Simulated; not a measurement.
Timings for C4H14Ga2O2: PBE, RPA@PBE and more

C4H14Ga2O2 has 22 atoms, and is taken here as neutral and with spin multiplicity 1. A run at the RPA@PBE/def2-TZVP level (366 basis functions) finished in 28 s, on 4 threads of an Arm Neoverse V1, building on an earlier run. Every run below took under a minute.

Neighbour distances include: Ga–Ga 2.98 Å, Ga–O 1.95 to 1.96 Å, C–O 1.41 to 1.42 Å, C–C 1.51 Å. Single points, run with an electronic-structure code. Settings: no search from other starts. Hardware for each run: 4 threads of an Arm Neoverse V1.

Method     Basis                      Energy (hartree)  Correlation energy (hartree)  HOMO–LUMO gap (eV)  Dipole (D)  Wall time  Notes
PBE-D4     def2-TZVP (366 functions)  −4160.23708       –                             5.20                –           8.0 s      started from an earlier run
r²SCAN-D4  def2-TZVP (366 functions)  −4161.01751       –                             5.87                –           17 s       started from an earlier run
HF         STO-3G (80 functions)      −4107.38087       –                             14.54               –           0.75 s
B3LYP-D4   def2-TZVP (366 functions)  −4161.35268       –                             6.98                –           18 s       started from an earlier run
HSE06-D4   def2-TZVP (366 functions)  −4160.33147       –                             6.64                –           20 s       started from an earlier run
PBE0-D4    def2-TZVP (366 functions)  −4160.35141       –                             7.40                0.08        29 s       started from an earlier run; also forces
MP2        def2-TZVP (366 functions)  −4157.67006       −1.62062                      –                   –           22 s       24 frozen orbitals; started from an earlier run
RPA@PBE    def2-TZVP (366 functions)  −4158.53343       −2.61631                      –                   –           28 s       24 frozen orbitals; started from an earlier run

No ratio to PBE-D4/def2-TZVP is drawn for the higher levels, because of different settings or a start from an earlier run.

The RPA@PBE/def2-TZVP run was launched with:
    dft run in.yaml --threads 4 --pin off --events-out ev --progress --plain --max-ram 6963MiB

Each time is the wall time of a single run on a shared host, where other jobs can slow it. The times of the program are those of a development build of December 2026. The results hold for the settings shown, and need not be converged.
